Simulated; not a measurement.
# What BLYP and CCSD(T) cost for BSiH3OF2

BSiH3OF2 (SMILES O[SiH2]B(F)F) has 8 atoms, and is taken here as neutral and with spin multiplicity 1. A run at the CCSD(T)/def2-TZVPP level (208 basis functions) took 2.1 min, on 2 threads of an Arm Neoverse V1. Every run below took under five minutes.

Neighbour distances include: Si–O 1.65 Å, B–Si 2.04 Å, B–F 1.32 Å, Si–H 1.48 to 1.49 Å. Single points, run with an electronic-structure code. Hardware for each run: 2 threads of an Arm Neoverse V1.

| Method | Basis | Energy (hartree) | Correlation energy (hartree) | HOMO–LUMO gap (eV) | Dipole (D) | Wall time | Notes |
| --- | --- | --- | --- | --- | --- | --- | --- |
| BLYP-D4 | def2-TZVPP (208 functions) | −591.32424 | – | 5.09 | – | 2.4 s |  |
| revPBE-D4 | def2-TZVPP (208 functions) | −591.20065 | – | 5.08 | – | 2.3 s |  |
| B97M-V | def2-TZVPP (208 functions) | −591.19445 | – | 5.58 | – | 11 s |  |
| r²SCAN-D4 | def2-TZVPP (208 functions) | −591.19368 | – | 5.63 | 1.01 | 6.0 s | also forces |
| HSE06-D4 | def2-TZVPP (208 functions) | −590.90845 | – | 6.65 | – | 3.6 s |  |
| LC-ωPBE | def2-TZVPP (208 functions) | −591.08989 | – | 12.54 | – | 2.8 s |  |
| PBE0-D4 | def2-TZVPP (208 functions) | −590.92832 | – | 7.44 | – | 2.9 s |  |
| B2PLYP | def2-TZVPP (208 functions) | −591.05994 | – | – | – | 6.0 s | 9 frozen orbitals |
| MP2 | def2-QZVPP (388 functions) | −590.47026 | −1.03283 | – | – | 20 s | 9 frozen orbitals |
| RPA@PBE | def2-TZVPP (208 functions) | −590.83758 | −1.48864 | – | – | 6.0 s | 9 frozen orbitals |
| CCSD(T) | def2-TZVPP (208 functions) | −590.41777 | −1.00328 | – | – | 2.1 min | 9 frozen orbitals |

At the same numerical settings on the same kind of machine, B2PLYP/def2-TZVPP took about 2.5 times as long as BLYP-D4/def2-TZVPP, RPA@PBE/def2-TZVPP about 2.5 times and CCSD(T)/def2-TZVPP about 52 times. No ratio to BLYP-D4/def2-TZVPP is drawn for r²SCAN-D4/def2-TZVPP or MP2/def2-QZVPP, since the runs differ in settings.

The CCSD(T)/def2-TZVPP run was launched with `dft run in.yaml --threads 2 --pin off --events-out ev --progress --plain --max-ram 4352MiB`.

Each time is the wall time of a single run on a host shared with other jobs, which makes it rough. The times of the program are those of a development build of December 2026. Unless noted, its times include a search for a lower state from other starts. The results hold for the settings shown, and need not be converged.
